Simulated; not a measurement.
What PBE and r²SCAN cost for Nb3Ir

The system is a crystal of composition Nb3Ir. A relaxation of cell and atoms at the r²SCAN level (8 atoms, 8×8×8 k mesh) took 3.1 min, on 1 thread of an Arm Neoverse V2. Every run below took under five minutes.

Starting cell: 8 atoms, space group Pm-3n, edges of 5.134 Å, angles of 90°, 16.92 Å³ per atom. Relaxations of cell and atoms, run with an electronic-structure code. Settings: an 8×8×8 k mesh; no spin polarisation.

Method  Basis        Relaxed volume (Å³/atom)  Gap (eV)  Wall time  Hardware
PBE     PAW, 420 eV  17.23                     none      2.9 min    1 thread, Intel Xeon Platinum 8259CL (Cascade Lake)
PBEsol  PAW, 420 eV  16.70                     none      4.1 min    1 thread, AMD EPYC (Zen 3)
r²SCAN  PAW, 500 eV  17.07                     none      3.1 min    1 thread, Arm Neoverse V2

No ratio to PBE is drawn for r²SCAN, since the runs differ in hardware and settings.

The r²SCAN run was launched with:
    dft run input.yaml --threads 1 --pin off --max-ram 3072MiB --backend cpu --events-out ev --progress --plain --runs-dir out

Each time is the wall time of a single run on a host shared with other jobs, which makes it rough. The times of the program are those of a development build of December 2026. The results hold for the settings shown, and need not be converged.
